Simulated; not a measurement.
How long does RPA@PBE take for Cr3?

Cr3 has 3 atoms, and is taken here with a charge of −1 and with spin multiplicity 2. A run at the RPA@PBE/def2-TZVPD level (144 basis functions) needed 3.6 s, on 4 threads of an Intel Xeon 6975P-C (Granite Rapids), building on an earlier run. Every run below took under a minute.

Neighbour distances: Cr–Cr 2.62 to 2.65 Å. Single points, computed with an electronic-structure code. Settings: def2-TZVPD (144 functions); unrestricted; no search from other starts; started from an earlier run. Hardware for each run: 4 threads of an Intel Xeon 6975P-C (Granite Rapids).

Method      Energy (hartree)  Correlation energy (hartree)  Wall time  Notes
PBE-D4      −3132.65663       –                             3.8 s
B97M-V      −3132.57119       –                             19 s
r²SCAN-D4   −3133.26261       –                             9.5 s
HF          −3129.87775       –                             11 s
PBE0-D4     −3132.68952       –                             7.0 s
r²SCAN0-D4  −3133.17037       –                             30 s
PBE-QIDH    −3132.20306       –                             30 s       15 frozen orbitals
MP2         −3130.94449       −1.06674                      11 s       15 frozen orbitals
RPA@PBE     −3131.44377       −1.82886                      3.6 s      15 frozen orbitals

No ratio to PBE-D4 is drawn for the higher levels, because of a start from an earlier run. The highest filled level lies above zero in at least one run, where the extra charge is then held only by the finite basis. ⟨S²⟩ of the unrestricted determinant reaches 8.90, against 0.75 for a pure spin state.

The RPA@PBE run was launched with:
    dft run in.yaml --threads 4 --pin off --events-out ev --progress --plain --max-ram 3916MiB

Each time is the wall time of a single run on a shared host, where other jobs can slow it. The program was a development build of December 2026, and later builds may differ in speed. The results hold for the settings shown, and need not be converged.
